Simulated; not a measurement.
# What r²SCAN and CCSD(T) cost for C5H7ClOS

C5H7ClOS (SMILES CC(=S)C(=CO)CCl) has 15 atoms, and is taken here as neutral and with spin multiplicity 1. A run at the CCSD(T)/def2-SVP level (155 basis functions) took 37 s, on 2 threads of an AMD EPYC 9R45 (Zen 5). Every run below took under a minute.

Neighbour distances include: C–Cl 1.81 Å, C–S 1.67 Å, C–O 1.29 Å, C–C 1.38 to 1.50 Å. Single points, computed with an electronic-structure code. Hardware for each run: 2 threads of an AMD EPYC 9R45 (Zen 5).

| Method | Basis | Energy (hartree) | Correlation energy (hartree) | Wall time | Notes |
| --- | --- | --- | --- | --- | --- |
| MP2 | def2-TZVPP (368 functions) | −1126.83158 | −1.42945 | 11 s | 16 frozen orbitals |
| CCSD(T) | def2-SVP (155 functions) | −1126.04216 | −1.24052 | 37 s | 16 frozen orbitals |

No cost ratio is given, since the runs differ in settings.

Another geometry was used too. Neighbour distances include: C–Cl 1.77 Å, C–S 1.64 Å, C–O 1.35 Å, C–C 1.35 to 1.51 Å. Single point, run with an electronic-structure code. Settings: def2-SVP (155 functions); no search from other starts. r²SCAN-D4 took 1.7 s on 2 threads of an AMD EPYC 9R45 (Zen 5). Result: energy −1127.65566 hartree, HOMO–LUMO gap 2.17 eV.

The CCSD(T)/def2-SVP run was launched with `dft run input.yaml --threads 2 --pin off --max-ram 5220MiB --events-out events.jsonl --progress --plain --runs-dir runs`.

Times are wall-clock times, each measured once on a shared host, where other jobs can slow it. The program was a development build of December 2026, and later builds may differ in speed. Unless noted, its times include a search for a lower state from other starts. The results hold for the settings shown, and need not be converged.
